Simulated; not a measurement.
# Timings for C5H4ClNS2: r²SCAN, CCSD(T) and more

C5H4ClNS2 (SMILES Nc1cscc(Cl)c1=S) has 13 atoms, and is taken here as neutral and with spin multiplicity 1. A run at the CCSD(T)/def2-SVP level (158 basis functions) needed 59 s, on 4 threads of an Arm Neoverse V1. Every run below took under five minutes.

Neighbour distances include: C–Cl 1.74 Å, C–S 1.67 to 1.71 Å, C–N 1.35 Å, C–C 1.38 to 1.48 Å. Single points, computed with an electronic-structure code. Hardware for each run: 4 threads of an Arm Neoverse V1.

| Method | Basis | Energy (hartree) | Correlation energy (hartree) | Wall time | Notes |
| --- | --- | --- | --- | --- | --- |
| MP2 | def2-TZVPP (368 functions) | −1502.29318 | −1.54076 | 20 s | 21 frozen orbitals |
| CCSD(T) | def2-SVP (158 functions) | −1501.36325 | −1.32571 | 59 s | 21 frozen orbitals |

No ratio is drawn from the two times, since the runs differ in settings.

Another geometry was used too. Neighbour distances include: C–Cl 1.73 Å, C–S 1.67 to 1.72 Å, C–N 1.35 Å, C–C 1.36 to 1.45 Å. Single point, computed with an electronic-structure code. Settings: def2-SVP (158 functions); no search from other starts. r²SCAN-D4 took 3.0 s on 4 threads of an Arm Neoverse V1. Result: energy −1503.46945 hartree.

The CCSD(T)/def2-SVP run was launched with `dft run input.yaml --threads 4 --pin off --max-ram 7830MiB --events-out events.jsonl --progress --plain --runs-dir runs`.

Each time is the wall time of a single run on a shared host, where other jobs can slow it. The times of the program are those of a development build of December 2026. Unless noted, its times include a search for a lower state from other starts. Results belong to these settings; their convergence is not shown here.
